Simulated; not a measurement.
# KO at 10 levels of theory: results, times and hardware

KO (SMILES [O][K]) has 2 atoms, and is taken here as neutral and with spin multiplicity 2. A run at the CCSD(T)/def2-QZVPP level (127 basis functions) finished in 18 s, on 2 threads of an AMD EPYC 7R13 (Zen 3). Every run below took under a minute.

Neighbour distances: K–O 2.19 Å. Single points, run with an electronic-structure code. Settings: unrestricted. Each run used 2 threads of an AMD EPYC 7R13 (Zen 3).

| Method | Basis | Energy (hartree) | Correlation energy (hartree) | Dipole (D) | Wall time | Notes |
| --- | --- | --- | --- | --- | --- | --- |
| LDA | def2-TZVPP (64 functions) | −672.81993 | – | – | 4.2 s |  |
| revPBE-D4 | def2-TZVPP (64 functions) | −674.98131 | – | – | 5.5 s |  |
| B97M-V | def2-TZVPP (64 functions) | −674.92862 | – | – | 14 s |  |
| r²SCAN-D4 | def2-TZVPP (64 functions) | −675.03526 | – | 8.38 | 5.5 s | also forces |
| HSE06-D4 | def2-TZVPP (64 functions) | −674.84266 | – | – | 3.6 s |  |
| PBE0-D4 | def2-TZVPP (64 functions) | −674.85452 | – | – | 2.7 s |  |
| ωB97X-V | def2-TZVPP (64 functions) | −674.99652 | – | – | 8.5 s |  |
| B2PLYP | def2-TZVPP (64 functions) | −674.90966 | – | – | 8.0 s | 6 frozen orbitals |
| RPA@PBE | def2-TZVPP (64 functions) | −674.55956 | −0.57780 | – | 11 s | 6 frozen orbitals |
| CCSD(T) | def2-TZVPP (64 functions) | −674.39192 | −0.39072 | – | 4.2 s | 6 frozen orbitals |
| CCSD(T) | def2-QZVPP (127 functions) | −674.49158 | −0.47265 | – | 18 s | 6 frozen orbitals |

No ratio to LDA/def2-TZVPP is drawn for the higher levels, because of different settings or searches for a lower state.

The CCSD(T)/def2-QZVPP run was launched with `dft run in.yaml --threads 2 --pin off --events-out ev --progress --plain --max-ram 32768MiB --backend cpu`.

Each time is the wall time of a single run on a shared host, where other jobs can slow it. The times of the program are those of a development build of December 2026. Unless noted, its times include a search for a lower state from other starts. The results hold for the settings shown, and need not be converged.
